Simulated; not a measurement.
CH5GeNS: results and run times by method

CH5GeNS (SMILES N=[CH][GeH2][SH]) has 9 atoms, and is taken here as neutral and with spin multiplicity 1. A run at the CCSD(T)/def2-TZVPP level (222 basis functions) finished in 1.9 min, on 4 threads of an Arm Neoverse V1.

Neighbour distances include: Ge–S 2.23 Å, Ge–C 1.96 Å, C–N 1.26 Å, Ge–H 1.53 to 1.54 Å. Single points, computed with an electronic-structure code. Each run used 4 threads of an Arm Neoverse V1.

Method     Basis                       Energy (hartree)  Correlation energy (hartree)  HOMO–LUMO gap (eV)  Dipole (D)  Wall time  Notes
PBE-D4     def2-TZVPP (222 functions)  −2570.50276       –                             3.72                1.56        2.1 s      also forces
r²SCAN-D4  def2-TZVPP (222 functions)  −2571.01267       –                             4.17                1.59        4.5 s      also forces
PBE0-D4    def2-TZVPP (222 functions)  −2570.59427       –                             6.06                –           2.8 s
ωB97M-V    def2-TZVPP (222 functions)  −2570.92064       –                             10.42               1.59        11 s       also forces
ωB97X-V    def2-TZVPP (222 functions)  −2570.82276       –                             10.69               –           7.0 s
B2PLYP     def2-TZVPP (222 functions)  −2570.52778       –                             –                   –           4.8 s      16 frozen orbitals
MP2        def2-QZVPP (423 functions)  −2569.32979       −1.10024                      –                   –           23 s       16 frozen orbitals
CCSD(T)    def2-TZVPP (222 functions)  −2569.04230       −0.87024                      –                   –           1.9 min    16 frozen orbitals

With matching settings and hardware, r²SCAN-D4/def2-TZVPP took about 2.1 times as long as PBE-D4/def2-TZVPP, and ωB97M-V/def2-TZVPP about 5.0 times. No ratio to PBE-D4/def2-TZVPP is drawn for the other higher levels, since the runs differ in settings.

The CCSD(T)/def2-TZVPP run was launched with:
    dft run in.yaml --threads 4 --pin off --events-out ev --progress --plain --max-ram 10444MiB

Times are wall-clock times, each measured once on a shared host, where other jobs can slow it. The times of the program are those of a development build of December 2026. Unless noted, its times include a search for a lower state from other starts. The results hold for the settings shown, and need not be converged.
